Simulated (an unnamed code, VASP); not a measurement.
# How long does r²SCAN take for LuAl3Sb4?

The system is a crystal of composition LuAl3Sb4. A relaxation of cell and atoms at the r²SCAN+rVV10 level (8 atoms, 4×4×4 k mesh) finished in 88 min in VASP, with 1 MPI rank on an Intel Xeon.

Starting cell: 8 atoms, space group P-43m, edges of 6.137 Å, angles of 90°, 28.89 Å³ per atom. Relaxation of cell and atoms, computed with VASP 6.6.1. Settings: plane waves to 660 eV with PAW (Al, Lu, Sb); a 4×4×4 k mesh; no spin polarisation. r²SCAN+rVV10 took 88 min with 1 MPI rank on an Intel Xeon. Result: relaxed volume 29.73 Å³/atom, gap 1.05 eV.

The time of r²SCAN+rVV10 includes a first relaxation with PBE, which took 25 min.

Starting cell: 8 atoms, space group P1, edges of 6.264, 6.265 and 6.370 Å, angles of 91.2°, 90.4° and 90.1°, 31.24 Å³ per atom. Relaxation of cell and atoms, computed with the unnamed code. Settings: plane waves to 420 eV with PAW; a 4×4×4 k mesh; no spin polarisation; PBEsol. Result: relaxed volume 31.59 Å³/atom, gap 1.15 eV.

Each step of the r²SCAN+rVV10 run was launched with `mpirun -np 1 vasp_std > vasp.out`.

Each time is the wall time of a single run on a host shared with other jobs, which makes it rough. The unnamed code was a development build of December 2026. Gaps are read on the k mesh, which can miss the band edges. Results belong to these settings; their convergence is not shown here.
